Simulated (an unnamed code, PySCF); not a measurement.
The cost of calculations on C3H11FSSi2

C3H11FSSi2 (SMILES CS[SiH](F)CC[SiH3]) has 18 atoms, and is taken here as neutral and with spin multiplicity 1. A run at the CCSD(T)/def2-SVP level (165 basis functions) needed 26 s in the unnamed code, on 2 threads of an Intel Xeon 6975P-C (Granite Rapids).

Neighbour distances include: Si–S 2.14 Å, Si–F 1.62 Å, C–S 1.82 Å, Si–C 1.89 to 1.91 Å. NMR calculations, run with PySCF 2.14.0 (with in-house routines). Settings: pcSseg-1 (195 functions); density fitting.

Method   Mean C shielding (ppm)  Mean H shielding (ppm)  HOMO–LUMO gap (eV)  Notes
HCTH407  170.9                   29.04                   5.32
PBE0     176.6                   29.12                   7.39                also field gradients and fields on a grid

Another geometry was used too. Neighbour distances include: Si–S 2.12 Å, Si–F 1.63 Å, C–S 1.82 Å, Si–C 1.87 to 1.89 Å. Single points, computed with the unnamed code. Each run used 2 threads of an Intel Xeon 6975P-C (Granite Rapids).

Method   Basis                       Energy (hartree)  Correlation energy (hartree)  Wall time  Notes
MP2      def2-TZVPP (404 functions)  −1196.27285       −1.20240                      15 s       19 frozen orbitals
CCSD(T)  def2-SVP (165 functions)    −1195.52396       −1.06173                      26 s       19 frozen orbitals

No cost ratio is given, since the runs differ in settings.

Another geometry was used too. Neighbour distances include: Si–S 2.14 Å, Si–F 1.62 Å, C–S 1.82 Å, Si–C 1.89 to 1.90 Å. Single point, computed with the unnamed code. Settings: def2-SVP (165 functions); no search from other starts. r²SCAN-D4 took 2.3 s on 2 threads of an Intel Xeon 6975P-C (Granite Rapids). Result: energy −1197.37784 hartree.

The CCSD(T)/def2-SVP run was launched with:
    dft run input.yaml --threads 2 --pin off --max-ram 5220MiB --events-out events.jsonl --progress --plain --runs-dir runs

Times are wall-clock times, each measured once on a shared host, where other jobs can slow it. The times of the unnamed code are those of a development build of December 2026. Unless noted, its times include a search for a lower state from other starts. The results hold for the settings shown, and need not be converged.
